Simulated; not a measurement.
# How long does CCSD(T) take for CHBF2O2?

CHBF2O2 has 7 atoms, and is taken here as neutral and with spin multiplicity 1. A run at the CCSD(T)/def2-TZVPP level (200 basis functions) finished in 2.2 min, on 4 threads of an Arm Neoverse N1. Every run below took under five minutes.

Neighbour distances: B–F 1.31 to 1.32 Å, C–O 1.18 to 1.37 Å, B–O 1.36 Å, C–H 1.10 Å. The geometry need not be a minimum. Single points, run with an electronic-structure code. Each one ran with 4 threads of an Arm Neoverse N1.

| Method | Basis | Energy (hartree) | Correlation energy (hartree) | HOMO–LUMO gap (eV) | Wall time | Notes |
| --- | --- | --- | --- | --- | --- | --- |
| BLYP-D4 | def2-TZVPP (200 functions) | −414.00248 | – | – | 1.9 s |  |
| PBE-D4 | def2-TZVPP (200 functions) | −413.61891 | – | – | 1.9 s |  |
| B97M-V | def2-TZVPP (200 functions) | −413.93978 | – | – | 10 s |  |
| r²SCAN-D4 | def2-TZVPP (200 functions) | −413.85594 | – | – | 4.5 s |  |
| HF | STO-3G (31 functions) | −406.27479 | – | – | 0.15 s |  |
| B3LYP-D4 | def2-TZVPP (200 functions) | −414.05497 | – | – | 2.9 s |  |
| PBE0-D4 | def2-TZVPP (200 functions) | −413.61829 | – | 8.03 | 3.0 s |  |
| ωB97M-V | def2-TZVPP (200 functions) | −413.94181 | – | – | 8.5 s |  |
| PBE-QIDH | def2-TZVPP (200 functions) | −413.56169 | – | – | 6.0 s | 6 frozen orbitals |
| MP2 | def2-QZVPP (372 functions) | −413.41880 | −1.29492 | – | 18 s | 6 frozen orbitals |
| RPA@PBE | def2-TZVPP (200 functions) | −413.82748 | −1.79574 | – | 5.5 s | 6 frozen orbitals |
| CCSD(T) | def2-TZVPP (200 functions) | −413.34596 | −1.24071 | – | 2.2 min | 6 frozen orbitals |

On like hardware and at like settings, PBE-QIDH/def2-TZVPP took about 3.2 times as long as PBE-D4/def2-TZVPP, RPA@PBE/def2-TZVPP about 2.9 times and CCSD(T)/def2-TZVPP about 71 times. No ratio to PBE-D4/def2-TZVPP is drawn for MP2/def2-QZVPP, since the runs differ in settings.

The CCSD(T)/def2-TZVPP run was launched with `dft run in.yaml --threads 4 --pin off --events-out ev --progress --plain --max-ram 9574MiB`.

Times are wall-clock times, each measured once on a host shared with other jobs, which makes it rough. The program was a development build of December 2026, and later builds may differ in speed. Unless noted, its times include a search for a lower state from other starts. Results belong to these settings; their convergence is not shown here.
